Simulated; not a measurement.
# What PBE and CCSD(T) cost for AlHOBr

AlHOBr has 4 atoms, and is taken here with a charge of −1 and with spin multiplicity 1. A run at the CCSD(T)/def2-TZVPPD level (162 basis functions) finished in 12 s, on 2 threads of an Intel Xeon Platinum 8488C (Sapphire Rapids). Every run below took under a minute.

Neighbour distances: Al–Br 2.38 Å, Al–O 1.63 Å, Al–H 1.61 Å. Single points, run with an electronic-structure code. Settings: def2-TZVPPD (162 functions). Each run used 2 threads of an Intel Xeon Platinum 8488C (Sapphire Rapids).

| Method | Energy (hartree) | Correlation energy (hartree) | HOMO–LUMO gap (eV) | Wall time | Notes |
| --- | --- | --- | --- | --- | --- |
| PBE-D4 | −2892.00062 | – | – | 1.2 s |  |
| r²SCAN-D4 | −2892.52171 | – | – | 2.1 s |  |
| B3LYP-D4 | −2892.65810 | – | – | 2.0 s |  |
| PBE0-D4 | −2892.10320 | – | 4.94 | 1.9 s |  |
| ωB97M-V | −2892.41826 | – | – | 4.8 s |  |
| CCSD(T) | −2890.58784 | −0.64951 | – | 12 s | 15 frozen orbitals |

At the same numerical settings on the same kind of machine, r²SCAN-D4 took about 1.8 times as long as PBE-D4, ωB97M-V about 4.0 times and CCSD(T) about 9.6 times.

The CCSD(T) run was launched with `dft run in.yaml --threads 2 --pin off --events-out ev --progress --plain --max-ram 4352MiB`.

Each time is the wall time of a single run on a shared host, where other jobs can slow it. The program was a development build of December 2026, and later builds may differ in speed. Unless noted, its times include a search for a lower state from other starts. Results belong to these settings; their convergence is not shown here.
